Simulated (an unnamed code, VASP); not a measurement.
# Na8I8 at 3 levels of theory: results, times and hardware

The system is a slab of composition Na8I8. A run at the HSE06 level (16 atoms, 4×3×1 k mesh) needed 27 s in the unnamed code, on one NVIDIA GB300 GPU and 8 threads of an Arm Neoverse V2.

Cell: 16 atoms, edges of 4.525, 6.400 and 28.839 Å, angles of 90°. Single points with forces, populations and analysis of states, run with the unnamed code. Settings: a 4×3×1 k mesh; no spin polarisation. Each one ran with one NVIDIA GB300 GPU and 8 threads of an Arm Neoverse V2.

| Method | Basis | Gap (eV) | Largest force (eV/Å) | Wall time |
| --- | --- | --- | --- | --- |
| r²SCAN | PAW, 500 eV | 4.01 | 0.047 | 4.2 s |
| HSE06 | PAW, 420 eV | 4.26 | 0.061 | 27 s |

No cost ratio is given, since the runs differ in settings.

The cell is the same as above. Single point with forces and stress, run with VASP 6.6.1. Settings: plane waves to 520 eV with PAW (I, Na_pv); a 6×4×1 k mesh; no spin polarisation. PBEsol result: gap 3.23 eV, largest force 0.022 eV/Å.

The HSE06 run was launched with `dft run in.yaml --threads 8 --pin off --max-ram 118750MiB --runs-dir r --events-out ev --progress --plain --backend cuda --devices 0,`.

Times are wall-clock times, each measured once on a host shared with other jobs, which makes it rough. Other jobs may have used the GPU too. The unnamed code was a development build of December 2026, and later builds may differ in speed. Gaps lie between the cell's highest filled and lowest empty level on the k mesh. The results hold for the settings shown, and need not be converged.
